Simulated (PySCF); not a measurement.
# How long does TPSSh take for C3H11OPb?

C3H11OPb has 16 atoms, and is taken here with a charge of +1 and with spin multiplicity 1. A run at the TPSSh level (137 basis functions) needed 37 s in PySCF, on 4 threads of an Intel Xeon at 2.5 GHz (Skylake/Cascade Lake), building on an earlier run. Every run below took under a minute.

Neighbour distances: Pb–O 2.43 Å, Pb–C 2.21 Å, O–H 0.97 Å, C–H 1.10 Å. Single points with forces, run with PySCF 2.14.0. Settings: Pb def2-SVP with ECP60, C def2-SVP, H def2-SVP, O def2-SVP (137 functions); density fitting; started from an earlier run. Hardware for each run: 4 threads of an Intel Xeon at 2.5 GHz (Skylake/Cascade Lake).

| Method | Energy (hartree) | HOMO–LUMO gap (eV) | Wall time |
| --- | --- | --- | --- |
| M06-L | −388.71546 | 5.62 | 48 s |
| TPSSh | −388.57972 | 5.93 | 37 s |

No cost ratio is given, because of a start from an earlier run.

The TPSSh run was launched with `OMP_NUM_THREADS=4 python run.py`.

Each time is the wall time of a single run on a shared host, where other jobs can slow it. Results belong to these settings; their convergence is not shown here.
